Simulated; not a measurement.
# Timings for Si27C26H: PBE, HSE06 and more

The system is a supercell of composition Si27C26H with a charge of +1 per cell. A run at the HSE06 level (54 atoms, 1×1×1 shifted k mesh) took 19 s, on 8 threads of an Intel Xeon 6975P-C (Granite Rapids), building on an earlier run. Every run below took under a minute.

Cell: 54 atoms, edges of 9.291 Å, angles of 60°, 10.50 Å³ per atom. Single points with forces, run with an electronic-structure code. Settings: no spin polarisation. Hardware for each run: 8 threads of an Intel Xeon 6975P-C (Granite Rapids).

| Method | Basis | k mesh | Gap (eV) | Largest force (eV/Å) | Wall time | Notes |
| --- | --- | --- | --- | --- | --- | --- |
| PBE | PAW (an earlier set), 420 eV | 2×2×2 shifted | 0.95 | 0.010 | 3.4 s | started from an earlier run; also populations and analysis of states |
| r²SCAN | PAW (an earlier set), 500 eV | 2×2×2 shifted | 1.13 | 0.178 | 9.0 s |  |
| HSE06 | PAW (an earlier set), 420 eV | 1×1×1 shifted | – | 0.435 | 19 s | started from an earlier run; also populations and analysis of states |

No ratio to PBE is drawn for r²SCAN or HSE06, since the runs differ in settings. At one k point in this cell, the results of HSE06 may be off.

The HSE06 run was launched with `dft run input.yaml --threads 8 --pin off --max-ram 18841MiB --backend cpu --events-out ev --progress --plain --runs-dir out`.

Each time is the wall time of a single run on a host shared with other jobs, which makes it rough. The times of the program are those of a development build of December 2026. Gaps lie between the cell's highest filled and lowest empty level on the k mesh. The 1×1×1 mesh is coarse, and a denser one would cost more. The results hold for the settings shown, and need not be converged.
